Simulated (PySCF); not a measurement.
# Timings for C5H3O2S: ωB97X and PBE0

C5H3O2S (SMILES O=Cc1ccsc1[O-]) has 11 atoms, and is taken here with a charge of −1 and with spin multiplicity 1. An NMR calculation at the PBE0/pcSseg-1 level (158 basis functions) finished in 12 s in PySCF, on 1 thread of an AMD EPYC 9R14 (Zen 4). Every run below took under a minute.

Neighbour distances: C–S 1.75 to 1.84 Å, C–O 1.22 to 1.23 Å, C–C 1.34 to 1.43 Å, C–H 1.07 to 1.11 Å. NMR calculations, computed with PySCF 2.14.0 (with in-house routines). Settings: density fitting. Each run used 1 thread of an AMD EPYC 9R14 (Zen 4).

| Method | Basis | Mean C shielding (ppm) | Mean H shielding (ppm) | HOMO–LUMO gap (eV) | Wall time | Notes |
| --- | --- | --- | --- | --- | --- | --- |
| PBE0 | pcSseg-1 (158 functions) | 43.1 | 24.71 | 5.09 | 12 s | also field gradients |
| ωB97X | pcseg-1 (131 functions) | 53.8 | 25.00 | 9.28 | 12 s |  |

No cost ratio is given, since the runs differ in settings.

Each time is the wall time of a single run on a shared host, where other jobs can slow it. Results belong to these settings; their convergence is not shown here.
